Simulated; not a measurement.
Timings for Al7: PBE, CCSD(T) and more

Al7 has 7 atoms, and is taken here as neutral and with spin multiplicity 4, which need not be its ground state. A run at the CCSD(T)/def2-SVP level (126 basis functions) needed 15 s, on 4 threads of an Intel Xeon 6975P-C (Granite Rapids), building on an earlier run. Every run below took under a minute.

Neighbour distances: Al–Al 2.54 to 2.72 Å. Single points, computed with an electronic-structure code. Settings: unrestricted; no search from other starts; started from an earlier run. Hardware for each run: 4 threads of an Intel Xeon 6975P-C (Granite Rapids).

Method     Basis                      Energy (hartree)  Correlation energy (hartree)  Wall time  Notes
PBE-D4     def2-TZVP (259 functions)  −1696.14932       –                             6.0 s
r²SCAN-D4  def2-TZVP (259 functions)  −1696.87881       –                             12 s
B3LYP-D4   def2-TZVP (259 functions)  −1697.16378       –                             18 s
PBE0-D4    def2-TZVP (259 functions)  −1696.28013       –                             16 s
ωB97X-V    def2-TZVP (259 functions)  −1696.69320       –                             34 s
MP2        def2-TZVP (259 functions)  −1693.89120       −0.52556                      12 s       35 frozen orbitals
CCSD(T)    def2-SVP (126 functions)   −1693.28525       −0.51249                      15 s       35 frozen orbitals

No ratio to PBE-D4/def2-TZVP is drawn for the higher levels, because of different settings or a start from an earlier run. ⟨S²⟩ of the unrestricted determinant reaches 4.44, against 3.75 for a pure spin state. The T1 diagnostic reaches 0.069, so coupled cluster is less dependable here than usual.

The CCSD(T)/def2-SVP run was launched with:
    dft run in.yaml --threads 4 --pin off --events-out ev --progress --plain --max-ram 4787MiB

Times are wall-clock times, each measured once on a host shared with other jobs, which makes it rough. The program was a development build of December 2026, and later builds may differ in speed. The results hold for the settings shown, and need not be converged.
